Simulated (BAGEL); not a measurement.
# C3H6Cl at 3 levels of theory: results, times and hardware

C3H6Cl has 10 atoms, and is taken here with a charge of +1 and with spin multiplicity 1. A run at the B3LYP/def2-SVP level (90 basis functions) needed 15 s in BAGEL, on 1 thread of an Arm Neoverse V2. Every run below took under a minute.

Neighbour distances: C–Cl 1.78 Å, C–C 1.47 to 1.54 Å, C–H 1.07 to 1.09 Å. Single points, run with BAGEL 1.2.2. Settings: def2-SVP (90 functions); density fitting with qzvpp-jkfit. Each one ran with 1 thread of an Arm Neoverse V2.
- HF: 1.6 s; energy −576.01426 hartree, HOMO–LUMO gap 9.60 eV
- B3LYP: 15 s; energy −577.53201 hartree, HOMO–LUMO gap 1.99 eV
- PBE0: 13 s; energy −577.21611 hartree, HOMO–LUMO gap 2.40 eV

No ratio to HF is drawn for B3LYP or PBE0, because of a very short run.

The B3LYP run was launched with `BAGEL_NUM_THREADS=1 BAGEL job.json > job.out`.

Each time is the wall time of a single run on a host shared with other jobs, which makes it rough. Results belong to these settings; their convergence is not shown here.
